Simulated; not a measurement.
# Timings for Si47C47N: PBE, HSE06 and more

The system is a supercell of composition Si47C47N with a charge of −2 per cell. A run at the HSE06 level (95 atoms, 1×1×1 shifted k mesh) finished in 47 s, on one NVIDIA H100 GPU and 4 threads of an AMD EPYC 7R13 (Zen 3), building on an earlier run. Every run below took under a minute.

Cell: 95 atoms, edges of 10.718, 10.718 and 10.129 Å, angles of 90°, 90° and 120°, 10.61 Å³ per atom. Single points with forces, run with an electronic-structure code. Settings: spin-polarised; total moment held. Hardware for each run: one NVIDIA H100 GPU and 4 threads of an AMD EPYC 7R13 (Zen 3).

| Method | Basis | k mesh | Gap (eV) | Largest force (eV/Å) | Net moment (μB) | Wall time | Notes |
| --- | --- | --- | --- | --- | --- | --- | --- |
| PBE | PAW (an earlier set), 420 eV | 2×2×2 shifted | 0.05 | 0.103 | 1.00 | 16 s | started from an earlier run; also populations, field gradients and analysis of states |
| r²SCAN | PAW (an earlier set), 500 eV | 1×1×1 shifted | 0.28 | 0.206 | 1.00 | 3.8 s |  |
| HSE06 | PAW (an earlier set), 420 eV | 1×1×1 shifted | 0.72 | 0.270 | 1.00 | 47 s | started from an earlier run; also populations, field gradients and analysis of states |

No ratio to PBE is drawn for r²SCAN or HSE06, since the runs differ in settings. At one k point in this cell, the results of HSE06 may be off.

Times are wall-clock times, each measured once on a shared host, where other jobs can slow it. Other jobs may have used the GPU too. The program was a development build of December 2026, and later builds may differ in speed. With spin, its times can include a search for a lower state. Gaps lie between the cell's highest filled and lowest empty level on the k mesh. Results belong to these settings; their convergence is not shown here.
